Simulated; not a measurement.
What PBE and CCSD(T) cost for SiNHCl

SiNHCl (SMILES [N-]=[SiH]Cl) has 4 atoms, and is taken here with a charge of −1 and with spin multiplicity 1. A run at the CCSD(T)/def2-TZVPPD level (153 basis functions) needed 16 s, on 2 threads of an Arm Neoverse N1. Every run below took under a minute.

Neighbour distances: Si–Cl 2.17 Å, Si–N 1.58 Å, Si–H 1.50 Å. Single points, run with an electronic-structure code. Settings: def2-TZVPPD (153 functions). Each one ran with 2 threads of an Arm Neoverse N1.

Method     Energy (hartree)  Correlation energy (hartree)  HOMO–LUMO gap (eV)  Wall time  Notes
PBE-D4     −804.72630        –                             –                   2.3 s
r²SCAN-D4  −805.02923        –                             –                   5.5 s
B3LYP-D4   −805.15721        –                             –                   3.5 s
PBE0-D4    −804.77496        –                             4.35                3.6 s
ωB97M-V    −805.05297        –                             –                   11 s
CCSD(T)    −804.07828        −0.59296                      –                   16 s       11 frozen orbitals

At the same numerical settings on the same kind of machine, r²SCAN-D4 took about 2.4 times as long as PBE-D4, ωB97M-V about 4.6 times and CCSD(T) about 6.9 times.

The CCSD(T) run was launched with:
    dft run in.yaml --threads 2 --pin off --events-out ev --progress --plain --max-ram 4352MiB

Times are wall-clock times, each measured once on a host shared with other jobs, which makes it rough. The times of the program are those of a development build of December 2026. Unless noted, its times include a search for a lower state from other starts. Results belong to these settings; their convergence is not shown here.
